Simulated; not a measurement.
# How long does r²SCAN take for CH3AlClGe?

CH3AlClGe (SMILES [CH3][Ge][Al+][Cl]) has 7 atoms, and is taken here with a charge of +1 and with spin multiplicity 3, which need not be its ground state. A run at the r²SCAN-D4/def2-SVP level (97 basis functions) finished in 5.4 s, on 1 thread of an Intel Xeon Platinum 8259CL (Cascade Lake).

Neighbour distances: Al–Ge 2.45 Å, Ge–C 2.04 Å, Al–Cl 2.00 Å, C–H 1.09 Å. Single points, computed with an electronic-structure code. Settings: unrestricted. Hardware for each run: 1 thread of an Intel Xeon Platinum 8259CL (Cascade Lake).
- r²SCAN-D4 (def2-SVP, 97 functions; no search from other starts): 5.4 s; energy −2818.69197 hartree
- HF (STO-3G, 44 functions): 0.87 s; energy −2784.38214 hartree

No ratio is drawn from the two times, since the runs differ in settings.

The r²SCAN-D4/def2-SVP run was launched with `dft run input.yaml --threads 1 --pin off --max-ram 2610MiB --events-out events.jsonl --progress --plain --runs-dir runs`.

Each time is the wall time of a single run on a shared host, where other jobs can slow it. The times of the program are those of a development build of December 2026. Unless noted, its times include a search for a lower state from other starts. Results belong to these settings; their convergence is not shown here.
